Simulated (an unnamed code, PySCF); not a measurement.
# What r²SCAN and CCSD(T) cost for C4H7NSSi

C4H7NSSi (SMILES Cc1scnc1[SiH3]) has 14 atoms, and is taken here as neutral and with spin multiplicity 1. A run at the CCSD(T)/def2-SVP level (141 basis functions) took 89 s in the unnamed code, on 2 threads of an AMD EPYC (Zen 3).

Neighbour distances include: C–S 1.74 to 1.75 Å, Si–C 1.89 Å, C–N 1.29 to 1.39 Å, C–C 1.38 to 1.50 Å. Single points, run with the unnamed code. Each one ran with 2 threads of an AMD EPYC (Zen 3).
- MP2 (def2-TZVPP, 337 functions; 15 frozen orbitals): 44 s; energy −897.68994 hartree, correlation energy −1.14928 hartree
- CCSD(T) (def2-SVP, 141 functions; 15 frozen orbitals): 89 s; energy −897.09321 hartree, correlation energy −1.02875 hartree

No cost ratio is given, since the runs differ in settings.

Another geometry was used too. Neighbour distances include: C–S 1.74 Å, Si–C 1.88 Å, C–N 1.28 to 1.36 Å, C–C 1.36 to 1.48 Å. NMR calculation with field gradients and fields on a grid, run with PySCF 2.14.0 (with in-house routines). Settings: pcSseg-1 (168 functions); density fitting; continuum solvent, dichloromethane; PBE0. Result: mean C shielding 67.3 ppm, mean H shielding 27.29 ppm, HOMO–LUMO gap 6.18 eV.

Another geometry was used too. Neighbour distances include: C–S 1.74 Å, Si–C 1.88 Å, C–N 1.28 to 1.36 Å, C–C 1.37 to 1.49 Å. Single point, computed with the unnamed code. Settings: def2-SVP (141 functions); no search from other starts. r²SCAN-D4 took 7.8 s on 2 threads of an AMD EPYC (Zen 3). Result: energy −898.51760 hartree, HOMO–LUMO gap 4.73 eV.

The CCSD(T)/def2-SVP run was launched with `dft run input.yaml --threads 2 --pin off --max-ram 5220MiB --events-out events.jsonl --progress --plain --runs-dir runs`.

Times are wall-clock times, each measured once on a host shared with other jobs, which makes it rough. The unnamed code was a development build of December 2026, and later builds may differ in speed. Unless noted, its times include a search for a lower state from other starts. The results hold for the settings shown, and need not be converged.
